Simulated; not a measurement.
# Timings for Zn16Sn8O31: PBEsol and HSE06

The system is a supercell of composition Zn16Sn8O31. A run at the HSE06 level (55 atoms, 1×1×1 k mesh) needed 8.8 s, on one NVIDIA H100 GPU and 2 threads of an AMD EPYC 7R13 (Zen 3). Every run below took under ten seconds.

Cell: 55 atoms, edges of 8.654, 8.654 and 8.672 Å, angles of 90°, 90° and 87.7°, 11.80 Å³ per atom. Single points with forces, computed with an electronic-structure code. Settings: plane waves to 420 eV with PAW (an earlier set); no spin polarisation. Each run used one NVIDIA H100 GPU and 2 threads of an AMD EPYC 7R13 (Zen 3).
- PBEsol (1×1×1 shifted mesh): 2.4 s; gap 1.15 eV, largest force 0.322 eV/Å
- HSE06 (1×1×1 mesh): 8.8 s; gap 2.72 eV, largest force 0.532 eV/Å

No cost ratio is given, since the runs differ in settings. At one k point in this cell, the results of HSE06 may be off.

Each time is the wall time of a single run on a host shared with other jobs, which makes it rough. Other jobs may have used the GPU too. The times of the program are those of a development build of December 2026. Gaps lie between the cell's highest filled and lowest empty level on the k mesh. The 1×1×1 mesh is coarse, and a denser one would cost more. Results belong to these settings; their convergence is not shown here.
